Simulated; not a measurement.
# C4H10FIn at 8 levels of theory: results, times and hardware

C4H10FIn has 16 atoms, and is taken here with a charge of +1 and with spin multiplicity 2. A run at the CCSD(T)/def2-TZVPP level (345 basis functions) needed 2.7 min, on one NVIDIA H100 GPU and 2 threads of an AMD EPYC 7R13 (Zen 3). Every run below took under five minutes.

Neighbour distances: In–F 1.99 Å, In–C 2.15 Å, C–C 1.52 Å, C–H 1.09 Å. Single points, run with an electronic-structure code. Settings: unrestricted; core potential. Hardware for each run: one NVIDIA H100 GPU and 2 threads of an AMD EPYC 7R13 (Zen 3).

| Method | Basis | Energy (hartree) | Correlation energy (hartree) | Wall time | Notes |
| --- | --- | --- | --- | --- | --- |
| PBE-D4 | def2-TZVPP (345 functions) | −447.92609 | – | 14 s |  |
| r²SCAN-D4 | def2-TZVPP (345 functions) | −448.16785 | – | 14 s |  |
| B3LYP-D4 | def2-TZVPP (345 functions) | −448.32443 | – | 14 s |  |
| PBE0-D4 | def2-TZVPP (345 functions) | −447.94150 | – | 9.5 s |  |
| ωB97M-V | def2-TZVPP (345 functions) | −448.04163 | – | 25 s |  |
| B2PLYP | def2-TZVPP (345 functions) | −447.80298 | – | 19 s | 9 frozen orbitals |
| MP2 | def2-QZVPP (667 functions) | −447.24611 | −1.47080 | 19 s | 9 frozen orbitals |
| CCSD(T) | def2-TZVPP (345 functions) | −447.06947 | −1.30869 | 2.7 min | 9 frozen orbitals |

No ratio to PBE-D4/def2-TZVPP is drawn for the higher levels, because of different settings or searches for a lower state. A busy host probably lengthened several of these runs.

The CCSD(T)/def2-TZVPP run was launched with `dft run in.yaml --threads 2 --pin off --events-out ev --progress --plain --max-ram 32768MiB --backend cuda --devices 0, --max-vram 18GiB`.

Each time is the wall time of a single run on a host shared with other jobs, which makes it rough. Other jobs may have used the GPU too. The times of the program are those of a development build of December 2026. Unless noted, its times include a search for a lower state from other starts. The results hold for the settings shown, and need not be converged.
